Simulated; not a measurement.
# Timings for Li3Cd2Pb2: PBE and r²SCAN

The system is a crystal of composition Li3Cd2Pb2. A run at the r²SCAN level (7 atoms, 8×8×4 k mesh) needed 62 s, on 1 thread of an Arm Neoverse V1. Every run below took under five minutes.

Cell: 7 atoms, space group P4mm, edges of 4.188, 4.188 and 9.319 Å, angles of 90°, 23.35 Å³ per atom. Single points with forces and stress, run with an electronic-structure code. Settings: no spin polarisation. Hardware for each run: 1 thread of an Arm Neoverse V1.

| Method | Basis | k mesh | Gap (eV) | Pressure (GPa) | Largest force (eV/Å) | Wall time |
| --- | --- | --- | --- | --- | --- | --- |
| PBE | PAW, 420 eV | 6×6×4 | none | 0.2 | 0.108 | 20 s |
| r²SCAN | PAW, 500 eV | 8×8×4 | none | −0.9 | 0.143 | 62 s |

No ratio is drawn from the two times, since the runs differ in settings.

The r²SCAN run was launched with `dft run input.yaml --threads 1 --pin off --max-ram 2560MiB --backend cpu --events-out ev --progress --plain --runs-dir out`.

Each time is the wall time of a single run on a shared host, where other jobs can slow it. The program was a development build of December 2026, and later builds may differ in speed. Results belong to these settings; their convergence is not shown here.
